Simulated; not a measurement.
# C3H9ClSi: results and run times by method

C3H9ClSi (SMILES C[SiH2]CCCl) has 14 atoms, and is taken here as neutral and with spin multiplicity 1. A run at the CCSD(T)/def2-TZVPP level (303 basis functions) finished in 11 min, on 4 threads of an Arm Neoverse V2.

Neighbour distances include: C–Cl 1.80 Å, Si–C 1.87 to 1.89 Å, C–C 1.51 Å, Si–H 1.49 Å. Single points, computed with an electronic-structure code. Each one ran with 4 threads of an Arm Neoverse V2.

| Method | Basis | Energy (hartree) | Correlation energy (hartree) | HOMO–LUMO gap (eV) | Dipole (D) | Wall time | Notes |
| --- | --- | --- | --- | --- | --- | --- | --- |
| PBE-D4 | def2-TZVPP (303 functions) | −869.00675 | – | 6.24 | 1.97 | 3.2 s | also forces |
| r²SCAN-D4 | def2-TZVPP (303 functions) | −869.38061 | – | 6.88 | 2.09 | 6.0 s | also forces |
| B3LYP-D4 | def2-TZVPP (303 functions) | −869.57506 | – | 8.03 | 2.03 | 6.5 s | also forces |
| PBE0-D4 | def2-TZVPP (303 functions) | −869.09783 | – | 8.56 | – | 3.9 s |  |
| ωB97X-V | def2-TZVPP (303 functions) | −869.36716 | – | 12.98 | – | 10 s |  |
| B2PLYP | def2-TZVPP (303 functions) | −869.14132 | – | – | – | 6.5 s | 13 frozen orbitals |
| MP2 | def2-QZVPP (581 functions) | −868.29607 | −0.90885 | – | – | 33 s | 13 frozen orbitals |
| CCSD(T) | def2-TZVPP (303 functions) | −868.31081 | −0.95114 | – | – | 11 min | 13 frozen orbitals |

At the same numerical settings on the same kind of machine, r²SCAN-D4/def2-TZVPP took about 1.9 times as long as PBE-D4/def2-TZVPP, and B3LYP-D4/def2-TZVPP about 2.1 times. No ratio to PBE-D4/def2-TZVPP is drawn for the other higher levels, since the runs differ in settings.

The CCSD(T)/def2-TZVPP run was launched with `dft run in.yaml --threads 4 --pin off --events-out ev --progress --plain --max-ram 10444MiB`.

Each time is the wall time of a single run on a shared host, where other jobs can slow it. The times of the program are those of a development build of December 2026. Unless noted, its times include a search for a lower state from other starts. Results belong to these settings; their convergence is not shown here.
